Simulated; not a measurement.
# What PBE and HSE06 cost for CmF2

The system is a crystal of composition CmF2. A run at the HSE06 level (3 atoms, 8×8×4 k mesh) finished in 2.5 min, on 2 threads of an Arm Neoverse V1, building on an earlier run. Every run below took under five minutes.

Cell: 3 atoms, space group P-3m1, edges of 3.546, 3.546 and 5.698 Å, angles of 90°, 90° and 120°, 20.68 Å³ per atom. Single points with forces, stress and populations, run with an electronic-structure code. Settings: plane waves to 420 eV with PAW. Hardware for each run: 2 threads of an Arm Neoverse V1.

| Method | k mesh | Gap (eV) | Pressure (GPa) | Largest force (eV/Å) | Net moment (μB) | Wall time | Notes |
| --- | --- | --- | --- | --- | --- | --- | --- |
| PBE+U | 10×10×6 | 0.70 | −0.1 | 1.075 | – | 15 s | U = 4 eV on Cm; no spin polarisation |
| HSE06 | 8×8×4 | none | −2.2 | 0.196 | 7.99 | 2.5 min | spin-polarised; started from an earlier run; also fields on a grid |

No ratio is drawn from the two times, since the runs differ in settings.

The HSE06 run was launched with `dft run input.yaml --threads 2 --pin off --max-ram 3072MiB --backend cpu --events-out ev --progress --plain --runs-dir out`.

Times are wall-clock times, each measured once on a shared host, where other jobs can slow it. The program was a development build of December 2026, and later builds may differ in speed. With spin, its times can include a search for a lower state. Gaps are read on the k mesh, which can miss the band edges. Some runs may not have reached the lowest state. Results belong to these settings; their convergence is not shown here.
